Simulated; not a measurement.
# What HF and r²SCAN cost for InSiNH4ClF

InSiNH4ClF has 9 atoms, and is taken here as neutral and with spin multiplicity 1. A run at the r²SCAN-D4/def2-SVP level (110 basis functions) took 1.8 s, on 2 threads of an Intel Xeon Platinum 8375C (Ice Lake). Every run below took under ten seconds.

Neighbour distances include: In–Cl 2.47 Å, Si–F 1.65 Å, Si–N 1.70 Å, Si–H 1.46 Å. No bond of normal length joins InCl and SiNH4F, which come within 2.29 Å. Single points, run with an electronic-structure code. Each one ran with 2 threads of an Intel Xeon Platinum 8375C (Ice Lake).

| Method | Basis | Energy (hartree) | HOMO–LUMO gap (eV) | Wall time | Notes |
| --- | --- | --- | --- | --- | --- |
| r²SCAN-D4 | def2-SVP (110 functions) | −1096.57609 | 4.25 | 1.8 s | no search from other starts; core potential |
| HF | STO-3G (59 functions) | −6577.25732 | – | 0.60 s |  |

No ratio is drawn from the two times, since the runs differ in settings.

The r²SCAN-D4/def2-SVP run was launched with `dft run input.yaml --threads 2 --pin off --max-ram 4350MiB --events-out events.jsonl --progress --plain --runs-dir runs`.

Each time is the wall time of a single run on a shared host, where other jobs can slow it. The times of the program are those of a development build of December 2026. Unless noted, its times include a search for a lower state from other starts. The results hold for the settings shown, and need not be converged.
